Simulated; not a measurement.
# What MP2 and CCSD(T) cost for CH8O3Si3

CH8O3Si3 has 15 atoms, and is taken here as neutral and with spin multiplicity 3, which need not be its ground state. A run at the CCSD(T)/def2-SVP level (150 basis functions) finished in 2.2 min, on 4 threads of an Arm Neoverse V1. Every run below took under five minutes.

Neighbour distances: Si–O 1.66 to 1.68 Å, C–O 1.42 Å, Si–H 1.48 to 1.52 Å, C–H 1.11 to 1.12 Å. Single points, computed with an electronic-structure code. Settings: unrestricted. Hardware for each run: 4 threads of an Arm Neoverse V1.

| Method | Basis | Energy (hartree) | Correlation energy (hartree) | Wall time | Notes |
| --- | --- | --- | --- | --- | --- |
| MP2 | def2-TZVPP (362 functions) | −1135.41464 | −1.19716 | 20 s | 19 frozen orbitals |
| CCSD(T) | def2-SVP (150 functions) | −1134.59535 | −1.03413 | 2.2 min | 19 frozen orbitals |

No ratio is drawn from the two times, since the runs differ in settings.

The CCSD(T)/def2-SVP run was launched with `dft run input.yaml --threads 4 --pin off --max-ram 7830MiB --events-out events.jsonl --progress --plain --runs-dir runs`.

Each time is the wall time of a single run on a host shared with other jobs, which makes it rough. The times of the program are those of a development build of December 2026. Unless noted, its times include a search for a lower state from other starts. Results belong to these settings; their convergence is not shown here.
